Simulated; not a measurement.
What PBE and PBE0 cost for C15H12N2S3

C15H12N2S3 has 32 atoms, and is taken here with a charge of +1 and with spin multiplicity 2. A run at the PBE0-D4/def2-TZVP level (710 basis functions) took 12 s, on one NVIDIA H100 GPU and 2 threads of an AMD EPYC 7R13 (Zen 3). Every run below took under a minute.

Neighbour distances: C–S 1.74 to 1.76 Å, C–N 1.17 to 1.45 Å, C–C 1.39 to 1.44 Å, C–H 1.09 to 1.11 Å. Single points, run with an electronic-structure code. Settings: def2-TZVP (710 functions); unrestricted; no search from other starts; density fitting. Hardware for each run: one NVIDIA H100 GPU and 2 threads of an AMD EPYC 7R13 (Zen 3).

Method   Energy (hartree)  Wall time  Notes
PBE-D4   −1881.61044       9.0 s      started from an earlier run
PBE0-D4  −1881.72673       12 s

No ratio is drawn from the two times, since the runs differ in settings.

The PBE0-D4 run was launched with:
    dft run in.yaml --threads 2 --pin off --events-out ev --progress --plain --max-ram 32768MiB --backend cuda --devices 0, --max-vram 18GiB

Times are wall-clock times, each measured once on a shared host, where other jobs can slow it. Other jobs may have used the GPU too. The program was a development build of December 2026, and later builds may differ in speed. The results hold for the settings shown, and need not be converged.
